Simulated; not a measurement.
# CH4BInSi: results and run times by method

CH4BInSi has 8 atoms, and is taken here as neutral and with spin multiplicity 1. A run at the CCSD(T)/def2-SVP level (92 basis functions) took 24 s, on 1 thread of an AMD EPYC (Zen 3). Every run below took under a minute.

Neighbour distances include: In–Si 2.96 Å, In–C 2.38 Å, Si–C 1.89 Å, B–Si 1.95 Å. Single points, run with an electronic-structure code. Settings: core potential. Each run used 1 thread of an AMD EPYC (Zen 3).

| Method | Basis | Energy (hartree) | Correlation energy (hartree) | Wall time | Notes |
| --- | --- | --- | --- | --- | --- |
| MP2 | def2-TZVPP (210 functions) | −543.67166 | −0.67104 | 22 s | 11 frozen orbitals |
| CCSD(T) | def2-SVP (92 functions) | −543.28179 | −0.45922 | 24 s | 11 frozen orbitals |

No cost ratio is given, since the runs differ in settings.

The CCSD(T)/def2-SVP run was launched with `dft run input.yaml --threads 1 --pin off --max-ram 2610MiB --events-out events.jsonl --progress --plain --runs-dir runs`.

Times are wall-clock times, each measured once on a shared host, where other jobs can slow it. The times of the program are those of a development build of December 2026. Unless noted, its times include a search for a lower state from other starts. Results belong to these settings; their convergence is not shown here.
